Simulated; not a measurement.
# Cs2TlN at 2 levels of theory: results, times and hardware

The system is a crystal of composition Cs2TlN. A relaxation of cell and atoms at the r²SCAN+rVV10 level (4 atoms, 6×6×6 k mesh) finished in 2.3 min, on 2 threads of an Arm Neoverse V1. Every run below took under five minutes.

Starting cell: 4 atoms, space group R-3m, edges of 9.510 Å, angles of 24.6°, 32.76 Å³ per atom. Relaxation of cell and atoms, computed with an electronic-structure code. Further output: fields on a grid. Settings: plane waves to 500 eV with PAW; a 6×6×6 k mesh; no spin polarisation. r²SCAN+rVV10 took 2.3 min on 2 threads of an Arm Neoverse V1. Result: relaxed volume 33.51 Å³/atom, no gap.

Starting cell: 4 atoms, space group R-3m, edges of 8.578 Å, angles of 30.7°, 36.50 Å³ per atom. Relaxation of cell and atoms, run with an electronic-structure code. Settings: plane waves to 420 eV with PAW; a 6×6×6 k mesh; no spin polarisation. PBEsol took 62 s on 2 threads of an Arm Neoverse V1. Result: relaxed volume 32.76 Å³/atom, no gap.

The r²SCAN+rVV10 run was launched with `dft run input.yaml --threads 2 --pin off --max-ram 2211MiB --backend cpu --events-out ev --progress --plain --runs-dir out`.

Times are wall-clock times, each measured once on a host shared with other jobs, which makes it rough. The times of the program are those of a development build of December 2026. The results hold for the settings shown, and need not be converged.
